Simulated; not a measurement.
# The cost of calculations on Cd2O2

Cd2O2 has 4 atoms, and is taken here with a charge of −1 and with spin multiplicity 2. A run at the CCSD(T)/def2-SVPD level (114 basis functions) finished in 3.2 min, on 4 threads of an Intel Xeon at 2.5 GHz, building on an earlier run.

Neighbour distances: Cd–Cd 2.79 Å, Cd–O 2.12 Å. Single points, computed with an electronic-structure code. Settings: unrestricted; no search from other starts; core potential; started from an earlier run. Each one ran with 4 threads of an Intel Xeon at 2.5 GHz.
- PBE-D4 (def2-TZVPD, 160 functions; also forces): 5.0 s; energy −485.89180 hartree
- r²SCAN-D4 (def2-TZVPD, 160 functions): 9.0 s; energy −486.06653 hartree
- CAM-B3LYP-D4 (def2-TZVPD, 160 functions): 16 s; energy −485.89785 hartree
- PBE0-D4 (def2-TZVPD, 160 functions): 13 s; energy −485.83253 hartree
- ωB97M-V (def2-TZVPD, 160 functions): 46 s; energy −485.83356 hartree
- CCSD(T) (def2-SVPD, 114 functions; 2 frozen orbitals): 3.2 min; energy −484.38726 hartree, correlation energy −1.19865 hartree

No ratio to PBE-D4/def2-TZVPD is drawn for the higher levels, since the runs differ in settings. The highest filled level lies above zero in at least one run, where the extra charge is then held only by the finite basis. ⟨S²⟩ of the unrestricted determinant reaches 1.58, against 0.75 for a pure spin state. The T1 diagnostic reaches 0.061, so coupled cluster is less dependable here than usual.

The CCSD(T)/def2-SVPD run was launched with `dft run in.yaml --threads 4 --pin off --events-out ev --progress --plain --max-ram 3916MiB`.

Each time is the wall time of a single run on a shared host, where other jobs can slow it. The times of the program are those of a development build of December 2026. Results belong to these settings; their convergence is not shown here.
